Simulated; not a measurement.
# The cost of calculations on Si3PH5

Si3PH5 (SMILES [SiH3][SiH2][Si]#P) has 9 atoms, and is taken here as neutral and with spin multiplicity 1. A run at the r²SCAN-D4/def2-SVP level (97 basis functions) took 1.9 s, on 2 threads of an Arm Neoverse V1.

Neighbour distances: Si–P 2.02 Å, Si–Si 2.26 to 2.31 Å, Si–H 1.46 to 1.49 Å. Single points, run with an electronic-structure code. Each one ran with 2 threads of an Arm Neoverse V1.

| Method | Basis | Energy (hartree) | Wall time | Notes |
| --- | --- | --- | --- | --- |
| r²SCAN-D4 | def2-SVP (97 functions) | −1212.28937 | 1.9 s | no search from other starts |
| HF | STO-3G (41 functions) | −1196.51388 | 0.18 s |  |

No cost ratio is given, since the runs differ in settings.

The r²SCAN-D4/def2-SVP run was launched with `dft run input.yaml --threads 2 --pin off --max-ram 4350MiB --events-out events.jsonl --progress --plain --runs-dir runs`.

Times are wall-clock times, each measured once on a host shared with other jobs, which makes it rough. The times of the program are those of a development build of December 2026. Unless noted, its times include a search for a lower state from other starts. Results belong to these settings; their convergence is not shown here.
